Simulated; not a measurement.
# What PBE and CCSD cost for GaHClF

GaHClF has 4 atoms, and is taken here as neutral and with spin multiplicity 3, which need not be its ground state. A run at the CCSD/STO-3G level (33 basis functions) finished in 1.8 s, on 1 thread of an Arm Neoverse V1. Every run below took under five minutes.

Neighbour distances: Ga–Cl 2.12 Å, Ga–F 1.74 Å, Ga–H 1.54 Å. Single points, run with an electronic-structure code. Settings: unrestricted. Hardware for each run: 1 thread of an Arm Neoverse V1.

| Method | Basis | Energy (hartree) | Correlation energy (hartree) | Dipole (D) | Wall time | Notes |
| --- | --- | --- | --- | --- | --- | --- |
| PBE | cc-pVDZ (64 functions) | −2484.76664 | – | – | 26 s |  |
| B97M-V | cc-pVDZ (64 functions) | −2484.80780 | – | – | 91 s |  |
| r²SCAN | cc-pVDZ (64 functions) | −2485.25732 | – | 1.90 | 53 s | also forces |
| HF | cc-pVDZ (64 functions) | −2482.60022 | – | – | 18 s |  |
| B3LYP | cc-pVDZ (64 functions) | −2485.39450 | – | – | 19 s |  |
| BHLYP | cc-pVDZ (64 functions) | −2485.25557 | – | – | 15 s |  |
| PBE0 | cc-pVDZ (64 functions) | −2484.83018 | – | 2.32 | 14 s | also forces |
| B2PLYP | cc-pVDZ (64 functions) | −2484.68580 | – | – | 26 s | 20 frozen orbitals |
| MP2 | cc-pVDZ (64 functions) | −2482.97902 | −0.37881 | – | 33 s | 15 frozen orbitals; also forces |
| RPA@PBE | cc-pVDZ (64 functions) | −2483.18678 | −0.66079 | – | 27 s | 20 frozen orbitals |
| CCSD | STO-3G (33 functions) | −2454.24570 | −0.07098 | – | 1.8 s | 15 frozen orbitals; no search from other starts |

No ratio to PBE/cc-pVDZ is drawn for the higher levels, because of different settings or searches for a lower state.

The CCSD/STO-3G run was launched with `dft run in.yaml --threads 1 --pin off --events-out ev --progress --plain --max-ram 2393MiB`.

Times are wall-clock times, each measured once on a host shared with other jobs, which makes it rough. The program was a development build of December 2026, and later builds may differ in speed. Unless noted, its times include a search for a lower state from other starts. Results belong to these settings; their convergence is not shown here.
